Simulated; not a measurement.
# What PBE and CCSD(T) cost for C2H2AlO

C2H2AlO has 6 atoms, and is taken here as neutral and with spin multiplicity 2. A run at the CCSD(T)/def2-TZVPP level (163 basis functions) took 97 s, on 2 threads of an Arm Neoverse V2.

Neighbour distances: Al–C 1.94 Å, C–O 1.29 Å, C–C 1.22 Å, O–H 0.97 Å. No bond of normal length joins C2HAlO and H, which come within 2.14 Å. Single points, run with an electronic-structure code. Settings: def2-TZVPP (163 functions); unrestricted. Each run used 2 threads of an Arm Neoverse V2.
- PBE-D4: 3.4 s; energy −394.63746 hartree
- r²SCAN-D4: 11 s; energy −394.82805 hartree
- B3LYP-D4: 4.0 s; energy −394.97568 hartree
- PBE0-D4: 5.5 s; energy −394.65592 hartree
- ωB97M-V: 12 s; energy −394.87810 hartree
- CCSD(T) (8 frozen orbitals): 97 s; energy −394.20742 hartree, correlation energy −0.62668 hartree

No ratio to PBE-D4 is drawn for the higher levels, because of different settings or searches for a lower state.

The CCSD(T) run was launched with `dft run in.yaml --threads 2 --pin off --events-out ev --progress --plain --max-ram 4352MiB`.

Times are wall-clock times, each measured once on a shared host, where other jobs can slow it. The times of the program are those of a development build of December 2026. Unless noted, its times include a search for a lower state from other starts. The results hold for the settings shown, and need not be converged.
